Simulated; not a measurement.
# Ga17P15 at 4 levels of theory: results, times and hardware

The system is a supercell of composition Ga17P15. A run at the HSE06 level (32 atoms, 1×1×1 shifted k mesh) needed 52 s, on one NVIDIA H100 GPU and 2 threads of an AMD EPYC 7R13 (Zen 3), building on an earlier run. Every run below took under a minute.

Cell: 32 atoms, edges of 9.442 Å, angles of 109.5°, 20.25 Å³ per atom. Single points with forces, computed with an electronic-structure code. Settings: a 1×1×1 shifted k mesh; spin-polarised; total moment held. Each one ran with one NVIDIA H100 GPU and 2 threads of an AMD EPYC 7R13 (Zen 3).
- LDA (plane waves to 420 eV with PAW (an earlier set)): 12 s; gap 0.19 eV, largest force 0.100 eV/Å, net moment 2.00 μB
- PBE (plane waves to 550 eV with PAW (an earlier set)): 7.7 s; gap 0.26 eV, largest force 0.023 eV/Å, net moment 2.00 μB
- r²SCAN (plane waves to 500 eV with PAW (an earlier set)): 8.7 s; gap 0.44 eV, largest force 0.079 eV/Å, net moment 2.00 μB
- HSE06 (plane waves to 420 eV with PAW (an earlier set); started from an earlier run; also populations, field gradients and analysis of states): 52 s; largest force 0.228 eV/Å

No ratio to PBE is drawn for r²SCAN or HSE06, since the runs differ in settings. At one k point in this cell, the results of HSE06 may be off.

Times are wall-clock times, each measured once on a host shared with other jobs, which makes it rough. Other jobs may have used the GPU too. The program was a development build of December 2026, and later builds may differ in speed. With spin, its times can include a search for a lower state. Gaps lie between the cell's highest filled and lowest empty level on the k mesh. The 1×1×1 mesh is coarse, and a denser one would cost more. Results belong to these settings; their convergence is not shown here.
